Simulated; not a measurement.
How long does HSE06 take for GaSi7O15?

The system is a supercell of composition GaSi7O15 with a charge of +1 per cell. A run at the HSE06 level (23 atoms, 1×1×1 shifted k mesh) finished in 30 s, on 8 threads of an Intel Xeon at 2.5 GHz (Skylake/Cascade Lake), building on an earlier run. Every run below took under a minute.

Cell: 23 atoms, edges of 8.726, 8.726 and 7.186 Å, angles of 65.7°, 65.7° and 48.6°, 15.93 Å³ per atom. Single points with forces, run with an electronic-structure code. Settings: a 1×1×1 shifted k mesh; no spin polarisation. Hardware for each run: 8 threads of an Intel Xeon at 2.5 GHz (Skylake/Cascade Lake).

Method  Basis                         Gap (eV)  Largest force (eV/Å)  Wall time  Notes
LDA     PAW (an earlier set), 420 eV  4.60      0.799                 6.4 s
PBE     PAW (an earlier set), 550 eV  4.75      0.028                 8.8 s
r²SCAN  PAW (an earlier set), 500 eV  5.40      0.675                 11 s
HSE06   PAW (an earlier set), 420 eV  6.63      0.804                 30 s       started from an earlier run; also populations and analysis of states

No ratio to PBE is drawn for r²SCAN or HSE06, since the runs differ in settings. From LDA to HSE06 the gap goes from 4.60 to 6.63 eV.

The HSE06 run was launched with:
    dft run input.yaml --threads 8 --pin off --max-ram 19783MiB --backend cpu --events-out ev --progress --plain --runs-dir out

Each time is the wall time of a single run on a host shared with other jobs, which makes it rough. The times of the program are those of a development build of December 2026. Gaps lie between the cell's highest filled and lowest empty level on the k mesh. The 1×1×1 mesh is coarse, and a denser one would cost more. Results belong to these settings; their convergence is not shown here.
